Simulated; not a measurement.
Timings for C2H6AuN: RPBE and PBE-QIDH

C2H6AuN has 10 atoms, and is taken here with a charge of +1 and with spin multiplicity 2. A run at the PBE-QIDH/x2c-TZVPPall level (274 basis functions) took 27 s, on 4 threads of an Arm Neoverse V1.

Neighbour distances: Au–N 1.99 Å, C–N 1.45 Å, C–H 1.09 to 1.10 Å. Single point, computed with an electronic-structure code. Settings: x2c-TZVPPall (274 functions); unrestricted. RPBE-D3(BJ) took 8.0 s on 4 threads of an Arm Neoverse V1. Result: energy −19152.87231 hartree.

Another geometry was used too. Neighbour distances: Au–N 1.94 Å, C–N 1.38 to 1.46 Å, C–H 1.05 to 1.18 Å. The geometry need not be a minimum. Single point, computed with an electronic-structure code. Settings: x2c-TZVPPall (274 functions); unrestricted. PBE-QIDH (26 frozen orbitals) took 27 s on 4 threads of an Arm Neoverse V1. Result: energy −19149.92337 hartree.

The PBE-QIDH run was launched with:
    dft run in.yaml --threads 4 --pin off --events-out ev --progress --plain --max-ram 10444MiB

Times are wall-clock times, each measured once on a host shared with other jobs, which makes it rough. The program was a development build of December 2026, and later builds may differ in speed. Unless noted, its times include a search for a lower state from other starts. The results hold for the settings shown, and need not be converged.
